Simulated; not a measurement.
What PBE and CCSDT(Q) cost for CHGa2

CHGa2 has 4 atoms, and is taken here as neutral and with spin multiplicity 4, which need not be its ground state. A run at the CCSDT(Q)/cc-pVDZ level (73 basis functions) needed 5.4 min, on 1 thread of an Arm Neoverse N1.

Neighbour distances: Ga–Ga 2.64 Å, Ga–C 1.96 Å, C–H 1.09 Å. Single points, run with an electronic-structure code. Settings: cc-pVDZ (73 functions). Hardware for each run: 1 thread of an Arm Neoverse N1.

Method    Energy (hartree)  Correlation energy (hartree)  Wall time  Notes
BLYP      −3888.32666       –                             28 s       unrestricted
PBE       −3887.55738       –                             31 s       unrestricted
r²SCAN    −3888.14030       –                             1.8 min    unrestricted
HF        −3884.77021       –                             39 s       unrestricted
B3LYP     −3888.29486       –                             30 s       unrestricted
PBE0      −3887.63664       –                             25 s       unrestricted
ωB97M-V   −3887.96209       –                             89 s       unrestricted
B2PLYP    −3887.31188       –                             43 s       29 frozen orbitals; unrestricted
MP2       −3915.02787       −0.17659                      36 s       29 frozen orbitals; restricted open-shell; scalar-relativistic
RPA@PBE   −3885.07960       −0.36137                      41 s       29 frozen orbitals; unrestricted
CCSD(T)   −3884.98713       −0.21691                      2.0 min    29 frozen orbitals; unrestricted
BCCD(T)   −3884.98722       −0.21701                      2.1 min    29 frozen orbitals; unrestricted
CCSDT(Q)  −3884.98973       −0.21952                      5.4 min    29 frozen orbitals; unrestricted

No ratio to PBE is drawn for the higher levels, because of different settings or searches for a lower state. CCSDT(Q) lies 2.60 millihartree below CCSD(T).

The CCSDT(Q) run was launched with:
    dft run in.yaml --threads 1 --pin off --events-out ev --progress --plain --max-ram 2393MiB

Times are wall-clock times, each measured once on a host shared with other jobs, which makes it rough. The times of the program are those of a development build of December 2026. Unless noted, its times include a search for a lower state from other starts. The results hold for the settings shown, and need not be converged.
